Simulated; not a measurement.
# What BLYP and CCSD(T) cost for CH4FNO2Si

CH4FNO2Si (SMILES O[SiH2]N=C(O)F) has 10 atoms, and is taken here as neutral and with spin multiplicity 1. A run at the CCSD(T)/def2-TZVPP level (253 basis functions) took 4.0 min, on 4 threads of an Arm Neoverse V2. Every run below took under five minutes.

Neighbour distances include: Si–O 1.64 Å, Si–N 1.72 Å, C–F 1.33 Å, C–O 1.33 Å. Single points, computed with an electronic-structure code. Hardware for each run: 4 threads of an Arm Neoverse V2.

| Method | Basis | Energy (hartree) | Correlation energy (hartree) | HOMO–LUMO gap (eV) | Dipole (D) | Wall time | Notes |
| --- | --- | --- | --- | --- | --- | --- | --- |
| BLYP-D4 | def2-TZVPP (253 functions) | −635.24074 | – | 5.85 | – | 1.9 s |  |
| revPBE-D4 | def2-TZVPP (253 functions) | −635.13279 | – | 5.90 | – | 1.9 s |  |
| B97M-V | def2-TZVPP (253 functions) | −635.12030 | – | 6.68 | – | 7.5 s |  |
| r²SCAN-D4 | def2-TZVPP (253 functions) | −635.09843 | – | 6.49 | 2.60 | 4.4 s | also forces |
| HSE06-D4 | def2-TZVPP (253 functions) | −634.78392 | – | 7.59 | – | 2.9 s |  |
| PBE0-D4 | def2-TZVPP (253 functions) | −634.80599 | – | 8.38 | – | 2.6 s |  |
| r²SCAN0-D4 | def2-TZVPP (253 functions) | −635.04363 | – | 8.80 | – | 4.6 s |  |
| PBE-QIDH | def2-TZVPP (253 functions) | −634.66956 | – | – | – | 6.0 s | 10 frozen orbitals |
| MP2 | def2-QZVPP (475 functions) | −634.30414 | −1.28918 | – | – | 22 s | 10 frozen orbitals |
| RPA@PBE | def2-TZVPP (253 functions) | −634.75911 | −1.84797 | – | – | 5.5 s | 10 frozen orbitals |
| CCSD(T) | def2-TZVPP (253 functions) | −634.24758 | −1.25765 | – | – | 4.0 min | 10 frozen orbitals |

On like hardware and at like settings, PBE-QIDH/def2-TZVPP took about 3.1 times as long as BLYP-D4/def2-TZVPP, RPA@PBE/def2-TZVPP about 2.8 times and CCSD(T)/def2-TZVPP about 120 times. No ratio to BLYP-D4/def2-TZVPP is drawn for r²SCAN-D4/def2-TZVPP or MP2/def2-QZVPP, since the runs differ in settings.

The CCSD(T)/def2-TZVPP run was launched with `dft run in.yaml --threads 4 --pin off --events-out ev --progress --plain --max-ram 10444MiB`.

Each time is the wall time of a single run on a host shared with other jobs, which makes it rough. The program was a development build of December 2026, and later builds may differ in speed. Unless noted, its times include a search for a lower state from other starts. Results belong to these settings; their convergence is not shown here.
